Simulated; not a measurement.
# How long does CCSD(T) take for C5H8ClF?

C5H8ClF (SMILES C=C(Cl)CC(C)F) has 15 atoms, and is taken here as neutral and with spin multiplicity 1. A run at the CCSD(T)/def2-SVP level (142 basis functions) needed 26 s, on 4 threads of an Arm Neoverse V1.

Neighbour distances: C–Cl 1.76 Å, C–F 1.39 Å, C–C 1.33 to 1.53 Å, C–H 1.09 to 1.10 Å. Single points, computed with an electronic-structure code. Each one ran with 4 threads of an Arm Neoverse V1.
- MP2 (def2-TZVPP, 340 functions; 11 frozen orbitals): 11 s; energy −754.32436 hartree, correlation energy −1.27872 hartree
- CCSD(T) (def2-SVP, 142 functions; 11 frozen orbitals): 26 s; energy −753.65862 hartree, correlation energy −1.11013 hartree

No cost ratio is given, since the runs differ in settings.

Another geometry was used too. Neighbour distances: C–Cl 1.74 Å, C–F 1.38 Å, C–C 1.32 to 1.53 Å, C–H 1.07 to 1.10 Å. Single point, computed with an electronic-structure code. Settings: def2-SVP (142 functions); no search from other starts. r²SCAN-D4 took 1.9 s on 4 threads of an Arm Neoverse V1. Result: energy −754.81489 hartree.

The CCSD(T)/def2-SVP run was launched with `dft run input.yaml --threads 4 --pin off --max-ram 7830MiB --events-out events.jsonl --progress --plain --runs-dir runs`.

Times are wall-clock times, each measured once on a shared host, where other jobs can slow it. The program was a development build of December 2026, and later builds may differ in speed. Unless noted, its times include a search for a lower state from other starts. Results belong to these settings; their convergence is not shown here.
